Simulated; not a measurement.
How long does CCSD(T) take for C3H9BO?

C3H9BO (SMILES CBCCO) has 14 atoms, and is taken here as neutral and with spin multiplicity 1. A run at the CCSD(T)/def2-TZVPP level (281 basis functions) finished in 2.4 min, on 4 threads of a virtual AMD Turin. Every run below took under five minutes.

Neighbour distances include: C–O 1.41 Å, C–C 1.51 Å, B–C 1.56 Å, O–H 0.96 Å. Single points, run with an electronic-structure code. Each one ran with 4 threads of a virtual AMD Turin.

Method      Basis                       Energy (hartree)  Correlation energy (hartree)  HOMO–LUMO gap (eV)  Dipole (D)  Wall time  Notes
LDA         def2-TZVPP (281 functions)  −217.91017        –                             4.09                –           1.6 s
revPBE-D4   def2-TZVPP (281 functions)  −219.83928        –                             4.27                –           1.8 s
B97M-V      def2-TZVPP (281 functions)  −219.87486        –                             5.08                –           6.0 s
r²SCAN-D4   def2-TZVPP (281 functions)  −219.75221        –                             4.96                1.35        3.5 s      also forces
HSE06-D4    def2-TZVPP (281 functions)  −219.60991        –                             6.07                –           3.0 s
PBE0-D4     def2-TZVPP (281 functions)  −219.62359        –                             6.86                –           2.5 s
r²SCAN0-D4  def2-TZVPP (281 functions)  −219.73294        –                             7.34                –           4.0 s
PBE-QIDH    def2-TZVPP (281 functions)  −219.58684        –                             –                   –           5.0 s      5 frozen orbitals
MP2         def2-QZVPP (555 functions)  −219.40484        −0.92729                      –                   –           22 s       5 frozen orbitals
RPA@PBE     def2-TZVPP (281 functions)  −219.87019        −1.45134                      –                   –           6.0 s      5 frozen orbitals
CCSD(T)     def2-TZVPP (281 functions)  −219.41927        −0.95230                      –                   –           2.4 min    5 frozen orbitals

With matching settings and hardware, PBE-QIDH/def2-TZVPP took about 3.1 times as long as LDA/def2-TZVPP, RPA@PBE/def2-TZVPP about 3.8 times and CCSD(T)/def2-TZVPP about 90 times. No ratio to LDA/def2-TZVPP is drawn for r²SCAN-D4/def2-TZVPP or MP2/def2-QZVPP, since the runs differ in settings.

Times are wall-clock times, each measured once on a host shared with other jobs, which makes it rough. The program was a development build of December 2026, and later builds may differ in speed. Unless noted, its times include a search for a lower state from other starts. The results hold for the settings shown, and need not be converged.
